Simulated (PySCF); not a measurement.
# Timings for C6H12AsP: PBE0 and B3LYP

C6H12AsP (SMILES C[As](C)P1C=CCC1) has 20 atoms, and is taken here as neutral and with spin multiplicity 1. An NMR calculation at the B3LYP/pcSseg-1 level (227 basis functions) took 44 s in PySCF, on 1 thread of an Arm Neoverse V2.

Neighbour distances include: As–P 2.35 Å, C–As 1.97 Å, C–P 1.83 to 1.88 Å, C–C 1.34 to 1.53 Å. NMR calculations, run with PySCF 2.14.0 (with in-house routines). Settings: pcSseg-1 (227 functions); density fitting. Each one ran with 1 thread of an Arm Neoverse V2.

| Method | Mean C shielding (ppm) | Mean H shielding (ppm) | HOMO–LUMO gap (eV) | Wall time | Notes |
| --- | --- | --- | --- | --- | --- |
| B3LYP | 114.9 | 29.15 | 5.05 | 44 s |  |
| PBE0 | 121.1 | 28.90 | 5.50 | 44 s | continuum solvent, tetrahydrofuran |

No cost ratio is given, since the runs differ in settings.

Times are wall-clock times, each measured once on a host shared with other jobs, which makes it rough. The results hold for the settings shown, and need not be converged.
